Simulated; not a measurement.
# The cost of calculations on AgSi23O48

The system is a supercell of composition AgSi23O48 with a charge of −1 per cell. A run at the HSE06 level (72 atoms, 1×1×1 shifted k mesh) needed 4.5 min, on 7 threads of an Arm Neoverse V2. Every run below took under five minutes.

Cell: 72 atoms, edges of 9.902, 9.902 and 10.886 Å, angles of 90°, 90° and 120°, 12.84 Å³ per atom. Single points with forces, populations and analysis of states, computed with an electronic-structure code. Settings: a 1×1×1 shifted k mesh; no spin polarisation; symmetry off. Hardware for each run: 7 threads of an Arm Neoverse V2.

| Method | Basis | Gap (eV) | Largest force (eV/Å) | Wall time |
| --- | --- | --- | --- | --- |
| r²SCAN | PAW, 500 eV | 1.54 | 0.428 | 43 s |
| HSE06 | PAW, 420 eV | 2.79 | 0.438 | 4.5 min |

No cost ratio is given, since the runs differ in settings.

The HSE06 run was launched with `dft run in.yaml --threads 7 --pin off --max-ram 26600MiB --runs-dir r --events-out ev --progress --plain`.

Each time is the wall time of a single run on a shared host, where other jobs can slow it. The times of the program are those of a development build of December 2026. Gaps lie between the cell's highest filled and lowest empty level on the k mesh. The 1×1×1 mesh is coarse, and a denser one would cost more. Results belong to these settings; their convergence is not shown here.
